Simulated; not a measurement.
# How long does r²SCAN take for Li2Si2Sb3Cl?

The system is a crystal of composition Li2Si2Sb3Cl. A run at the r²SCAN level (8 atoms, 12×12×2 k mesh) took 32 s, on 1 thread of an Arm Neoverse V2. Every run below took under a minute.

Cell: 8 atoms, space group P-3m1, edges of 3.781, 3.781 and 15.930 Å, angles of 90°, 90° and 120°, 24.65 Å³ per atom. Single points with forces and stress, computed with an electronic-structure code. Settings: no spin polarisation. Each one ran with 1 thread of an Arm Neoverse V2.
- PBE (plane waves to 420 eV with PAW; 6×6×2 mesh): 5.1 s; no gap, pressure 0.0 GPa, largest force 0.008 eV/Å
- r²SCAN (plane waves to 500 eV with PAW; 12×12×2 mesh): 32 s; no gap, pressure −0.7 GPa, largest force 0.346 eV/Å

No cost ratio is given, since the runs differ in settings.

The r²SCAN run was launched with `dft run input.yaml --threads 1 --pin off --max-ram 2560MiB --backend cpu --events-out ev --progress --plain --runs-dir out`.

Times are wall-clock times, each measured once on a host shared with other jobs, which makes it rough. The times of the program are those of a development build of December 2026. The results hold for the settings shown, and need not be converged.
